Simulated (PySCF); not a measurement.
# What revPBE and ωB97X cost for SmH2O2

SmH2O2 has 5 atoms, and is taken here with a charge of +1 and with spin multiplicity 1. A run at the ωB97X level (71 basis functions) took 3.0 s in PySCF, on 2 threads of an Arm Neoverse V1, building on an earlier run. Every run below took under ten seconds.

Neighbour distances: Sm–O 2.00 Å, O–H 0.96 Å. Single points with forces, run with PySCF 2.14.0. Settings: Sm lcecp-1-SVP with ECP51, O def2-SVP, H def2-SVP (71 functions); density fitting; 5 f electrons in the core, outside the multiplicity; started from an earlier run. Hardware for each run: 2 threads of an Arm Neoverse V1.

| Method | Energy (hartree) | HOMO–LUMO gap (eV) | Wall time |
| --- | --- | --- | --- |
| revPBE | −186.13871 | 4.40 | 2.7 s |
| ωB97X | −186.10556 | 11.18 | 3.0 s |

No ratio is drawn from the two times, because of a start from an earlier run.

The ωB97X run was launched with `OMP_NUM_THREADS=2 python run.py`.

Times are wall-clock times, each measured once on a shared host, where other jobs can slow it. Results belong to these settings; their convergence is not shown here.
